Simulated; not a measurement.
# Timings for SiH2O2Cl: HF and r²SCAN

SiH2O2Cl (SMILES [Cl-].[H][O+]=[Si-]O) has 6 atoms, and is taken here with a charge of −1 and with spin multiplicity 1. A run at the r²SCAN-D4/def2-SVPD level (113 basis functions) finished in 1.9 s, on 2 threads of an Arm Neoverse V1. Every run below took under ten seconds.

Neighbour distances: Si–O 1.63 Å, O–H 0.98 Å. No bond of normal length joins Cl and SiH2O2, which come within 2.20 Å. Single points, run with an electronic-structure code. Hardware for each run: 2 threads of an Arm Neoverse V1.

| Method | Basis | Energy (hartree) | Wall time | Notes |
| --- | --- | --- | --- | --- |
| r²SCAN-D4 | def2-SVPD (113 functions) | −901.06085 | 1.9 s | no search from other starts |
| HF | STO-3G (30 functions) | −888.97124 | 0.12 s |  |

No ratio is drawn from the two times, since the runs differ in settings.

The r²SCAN-D4/def2-SVPD run was launched with `dft run input.yaml --threads 2 --pin off --max-ram 4350MiB --events-out events.jsonl --progress --plain --runs-dir runs`.

Each time is the wall time of a single run on a shared host, where other jobs can slow it. The times of the program are those of a development build of December 2026. Unless noted, its times include a search for a lower state from other starts. Results belong to these settings; their convergence is not shown here.
